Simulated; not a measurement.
# Timings for CH3OSi: PBE, CCSD(T) and more

CH3OSi has 6 atoms, and is taken here with a charge of +1 and with spin multiplicity 1. A run at the CCSD(T)/def2-TZVPP level (146 basis functions) needed 11 s, on 2 threads of an Arm Neoverse V1. Every run below took under a minute.

Neighbour distances include: Si–O 1.82 Å, Si–C 1.81 Å, C–O 1.25 Å, Si–H 1.47 Å. Single points, run with an electronic-structure code. Settings: def2-TZVPP (146 functions). Each one ran with 2 threads of an Arm Neoverse V1.

| Method | Energy (hartree) | Correlation energy (hartree) | HOMO–LUMO gap (eV) | Wall time | Notes |
| --- | --- | --- | --- | --- | --- |
| PBE-D4 | −404.05250 | – | – | 1.2 s |  |
| r²SCAN-D4 | −404.24077 | – | – | 2.5 s |  |
| B3LYP-D4 | −404.35598 | – | – | 1.6 s |  |
| PBE0-D4 | −404.07883 | – | 6.31 | 1.4 s |  |
| ωB97M-V | −404.27190 | – | – | 5.0 s |  |
| CCSD(T) | −403.67052 | −0.52444 | – | 11 s | 7 frozen orbitals |

On like hardware and at like settings, r²SCAN-D4 took about 2.0 times as long as PBE-D4, ωB97M-V about 4.0 times and CCSD(T) about 8.4 times.

The CCSD(T) run was launched with `dft run in.yaml --threads 2 --pin off --events-out ev --progress --plain --max-ram 4352MiB`.

Times are wall-clock times, each measured once on a host shared with other jobs, which makes it rough. The times of the program are those of a development build of December 2026. Unless noted, its times include a search for a lower state from other starts. Results belong to these settings; their convergence is not shown here.
